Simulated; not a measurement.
# What HF and r²SCAN cost for InAlSbHO

InAlSbHO has 5 atoms, and is taken here as neutral and with spin multiplicity 1. A run at the r²SCAN-D4/def2-SVP level (89 basis functions) needed 4.5 s, on 1 thread of an Arm Neoverse V1.

Neighbour distances include: In–Sb 3.14 Å, Al–Sb 3.05 Å, Sb–O 2.44 Å, In–O 2.16 Å. Single points, run with an electronic-structure code. Hardware for each run: 1 thread of an Arm Neoverse V1.
- r²SCAN-D4 (def2-SVP, 89 functions; no search from other starts; core potential): 4.5 s; energy −748.61949 hartree, HOMO–LUMO gap 0.96 eV
- HF (STO-3G, 69 functions): 3.9 s; energy −12247.56311 hartree

No ratio is drawn from the two times, since the runs differ in settings.

The r²SCAN-D4/def2-SVP run was launched with `dft run input.yaml --threads 1 --pin off --max-ram 2610MiB --events-out events.jsonl --progress --plain --runs-dir runs`.

Each time is the wall time of a single run on a shared host, where other jobs can slow it. The times of the program are those of a development build of December 2026. Unless noted, its times include a search for a lower state from other starts. Results belong to these settings; their convergence is not shown here.
